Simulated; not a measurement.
# InS2 at 12 levels of theory: results, times and hardware

InS2 has 3 atoms, and is taken here with a charge of +1 and with spin multiplicity 3, which need not be its ground state. A run at the CCSDT(Q)/def2-SVP level (62 basis functions) took 2.1 min, on 1 thread of an AMD EPYC 7B13 (Zen 3).

Neighbour distances: In–S 2.24 Å. Single points, run with an electronic-structure code. Settings: def2-SVP (62 functions); unrestricted; core potential. Each one ran with 1 thread of an AMD EPYC 7B13 (Zen 3).

| Method | Energy (hartree) | Correlation energy (hartree) | Wall time | Notes |
| --- | --- | --- | --- | --- |
| PBE | −985.61622 | – | 10 s |  |
| B97M-V | −985.74207 | – | 45 s |  |
| r²SCAN | −985.96508 | – | 29 s | also forces |
| HF | −983.76364 | – | 3.7 s |  |
| B3LYP | −986.04289 | – | 9.0 s |  |
| HSE06 | −985.65275 | – | 16 s |  |
| ωB97M-V | −985.85313 | – | 21 s | also forces |
| B2PLYP | −985.38539 | – | 8.5 s | 19 frozen orbitals |
| MP2 | −983.99641 | −0.23277 | 6.5 s | 19 frozen orbitals |
| RPA@PBE | −984.17423 | −0.53420 | 17 s | 19 frozen orbitals |
| CCSD(T) | −984.04253 | −0.27889 | 27 s | 19 frozen orbitals; also forces |
| CCSDT(Q) | −984.04746 | −0.28381 | 2.1 min | 19 frozen orbitals |

No ratio to PBE is drawn for the higher levels, because of different settings or searches for a lower state. CCSDT(Q) lies 4.93 millihartree below CCSD(T).

The CCSDT(Q) run was launched with `dft run in.yaml --threads 1 --pin off --events-out ev --progress --plain --max-ram 2393MiB`.

Times are wall-clock times, each measured once on a shared host, where other jobs can slow it. The program was a development build of December 2026, and later builds may differ in speed. Unless noted, its times include a search for a lower state from other starts. Results belong to these settings; their convergence is not shown here.
